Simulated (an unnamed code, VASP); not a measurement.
# YBiCl6 at 2 levels of theory: results, times and hardware

The system is a crystal of composition YBiCl6. A relaxation of cell and atoms at the r²SCAN+rVV10 level (8 atoms, 6×4×4 k mesh) finished in 3.1 min in the unnamed code, on 4 threads of an Arm Neoverse V1.

Starting cell: 8 atoms, space group Amm2, edges of 3.816, 8.466 and 8.466 Å, angles of 59.8°, 90° and 90°, 29.56 Å³ per atom. Relaxation of cell and atoms, computed with the unnamed code. Further output: fields on a grid. Settings: plane waves to 500 eV with PAW; a 6×4×4 k mesh; no spin polarisation. r²SCAN+rVV10 took 3.1 min on 4 threads of an Arm Neoverse V1. Result: relaxed volume 26.90 Å³/atom, gap 3.60 eV.

The cell is the same as at the start above. Single point with forces and stress, computed with VASP 6.6.1. Settings: plane waves to 500 eV with PAW (Bi_d, Cl, Y_sv); a 4×4×4 k mesh; no spin polarisation; PBEsol. Result: gap 3.20 eV, pressure −0.1 GPa.

The r²SCAN+rVV10 run was launched with `dft run input.yaml --threads 4 --pin off --max-ram 4608MiB --backend cpu --events-out ev --progress --plain --runs-dir out`.

Times are wall-clock times, each measured once on a shared host, where other jobs can slow it. The unnamed code was a development build of December 2026, and later builds may differ in speed. Gaps are read on the k mesh, which can miss the band edges. Results belong to these settings; their convergence is not shown here.
